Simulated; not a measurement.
# Timings for SiF4: PBE, PBE0 and more

SiF4 has 5 atoms, and is taken here as neutral and with spin multiplicity 3, which need not be its ground state. A run at the PBE0-D4/def2-TZVP level (161 basis functions) finished in 7.0 s, on 4 threads of an Arm Neoverse V1.

Neighbour distances: Si–F 1.60 Å. Single points, run with an electronic-structure code. Settings: def2-TZVP (161 functions); unrestricted; no search from other starts. Hardware for each run: 4 threads of an Arm Neoverse V1.

| Method | Energy (hartree) | Wall time | Notes |
| --- | --- | --- | --- |
| PBE-D4 | −688.46781 | 2.7 s | started from an earlier run |
| r²SCAN-D4 | −688.78149 | 10 s | started from an earlier run |
| PBE0-D4 | −688.44729 | 7.0 s |  |

No ratio to PBE-D4 is drawn for r²SCAN-D4 or PBE0-D4, because of different settings or a start from an earlier run.

The PBE0-D4 run was launched with `dft run in.yaml --threads 4 --pin off --events-out ev --progress --plain --max-ram 3916MiB`.

Times are wall-clock times, each measured once on a shared host, where other jobs can slow it. The times of the program are those of a development build of December 2026. Results belong to these settings; their convergence is not shown here.
